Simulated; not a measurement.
# How long does HSE06 take for Si47C47O?

The system is a supercell of composition Si47C47O with a charge of +2 per cell. A run at the HSE06 level (95 atoms, 1×1×1 shifted k mesh) needed 2.7 min, on 8 threads of an Intel Xeon Platinum 8259CL (Cascade Lake), building on an earlier run.

Cell: 95 atoms, edges of 10.718, 10.718 and 10.129 Å, angles of 90°, 90° and 120°, 10.61 Å³ per atom. Single points with forces, computed with an electronic-structure code. Settings: a 1×1×1 shifted k mesh; no spin polarisation. Each one ran with 8 threads of an Intel Xeon Platinum 8259CL (Cascade Lake).
- PBE (plane waves to 420 eV with PAW (an earlier set); started from an earlier run): 9.2 s; gap 0.61 eV, largest force 0.012 eV/Å
- r²SCAN (plane waves to 500 eV with PAW (an earlier set)): 20 s; gap 0.73 eV, largest force 0.205 eV/Å
- HSE06 (plane waves to 420 eV with PAW (an earlier set); started from an earlier run; also populations and analysis of states): 2.7 min; gap 1.21 eV, largest force 0.309 eV/Å

No ratio to PBE is drawn for r²SCAN or HSE06, since the runs differ in settings. The gap is 0.60 eV wider with HSE06 than with PBE. At one k point in this cell, the results of HSE06 may be off.

The HSE06 run was launched with `dft run input.yaml --threads 8 --pin off --max-ram 19783MiB --backend cpu --events-out ev --progress --plain --runs-dir out`.

Each time is the wall time of a single run on a shared host, where other jobs can slow it. The times of the program are those of a development build of December 2026. Gaps lie between the cell's highest filled and lowest empty level on the k mesh. The results hold for the settings shown, and need not be converged.
